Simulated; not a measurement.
# C18H12F3S at 7 levels of theory: results, times and hardware

C18H12F3S (SMILES Fc1ccc([S+](c2ccc(F)cc2)c2ccc(F)cc2)cc1) has 34 atoms, and is taken here with a charge of +1 and with spin multiplicity 1. A run at the MP2/def2-SVP level (372 basis functions) finished in 23 s, on 8 threads of an Arm Neoverse V1, building on an earlier run. Every run below took under a minute.

Neighbour distances: C–S 1.79 Å, C–F 1.33 Å, C–C 1.40 to 1.41 Å, C–H 1.10 Å. Single points, run with an electronic-structure code. Settings: no search from other starts. Each one ran with 8 threads of an Arm Neoverse V1.

| Method | Basis | Energy (hartree) | Correlation energy (hartree) | HOMO–LUMO gap (eV) | Wall time | Notes |
| --- | --- | --- | --- | --- | --- | --- |
| PBE-D4 | def2-TZVP (760 functions) | −1389.70815 | – | 3.81 | 17 s | density fitting; started from an earlier run |
| r²SCAN | STO-3G (126 functions) | −1373.07187 | – | – | 3.3 s | also forces |
| HF | 6-31G (226 functions) | −1383.78183 | – | 11.72 | 5.5 s |  |
| B3LYP-D4 | 6-31G (226 functions) | −1390.37444 | – | 5.63 | 7.5 s |  |
| PBE0-D4 | def2-TZVP (760 functions) | −1389.77740 | – | 5.65 | 43 s | density fitting; started from an earlier run |
| ωB97M-V | def2-SVP (372 functions) | −1389.38097 | – | 9.76 | 42 s | started from an earlier run |
| MP2 | def2-SVP (372 functions) | −1386.31168 | −3.00143 | – | 23 s | 26 frozen orbitals; started from an earlier run |

At the same numerical settings on the same kind of machine, B3LYP-D4/6-31G took about 1.4 times as long as HF/6-31G. No ratio to HF/6-31G is drawn for PBE0-D4/def2-TZVP, ωB97M-V/def2-SVP or MP2/def2-SVP, since the runs differ in settings.

The MP2/def2-SVP run was launched with `dft run in.yaml --threads 8 --pin off --events-out ev --progress --plain --max-ram 19148MiB`.

Each time is the wall time of a single run on a shared host, where other jobs can slow it. The program was a development build of December 2026, and later builds may differ in speed. The results hold for the settings shown, and need not be converged.
